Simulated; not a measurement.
# MnIn31O48 at 2 levels of theory: results, times and hardware

The system is a supercell of composition MnIn31O48 with a charge of +4 per cell. A run at the HSE06 level (80 atoms, 1×1×1 shifted k mesh) finished in 51 s, on one NVIDIA GB300 GPU and 8 threads of an Arm Neoverse V2. Every run below took under a minute.

Cell: 80 atoms, edges of 10.161 Å, angles of 90°, 13.12 Å³ per atom. Single point with forces, populations and analysis of states, computed with an electronic-structure code. Settings: plane waves to 420 eV with PAW; a 1×1×1 shifted k mesh; no spin polarisation; symmetry off. HSE06 took 51 s on one NVIDIA GB300 GPU and 8 threads of an Arm Neoverse V2. Result: gap 0.56 eV, largest force 1.283 eV/Å.

The forces show that the atoms are well away from equilibrium.

Starting cell: 80 atoms, edges of 10.161 Å, angles of 90°, 13.12 Å³ per atom. Its atoms' positions may differ from those above. Relaxation of the atoms, run with an electronic-structure code. Further output: populations. Settings: plane waves to 420 eV with PAW; a 1×1×1 shifted k mesh; no spin polarisation; symmetry off. PBEsol took 15 s on one NVIDIA GB300 GPU and 8 threads of an Arm Neoverse V2. Result: gap 0.19 eV.

The HSE06 run was launched with `dft run in.yaml --threads 8 --pin off --max-ram 118750MiB --runs-dir r --events-out ev --progress --plain --backend cuda --devices 0,`.

Times are wall-clock times, each measured once on a shared host, where other jobs can slow it. Other jobs may have used the GPU too. The program was a development build of December 2026, and later builds may differ in speed. Gaps lie between the cell's highest filled and lowest empty level on the k mesh. The results hold for the settings shown, and need not be converged.
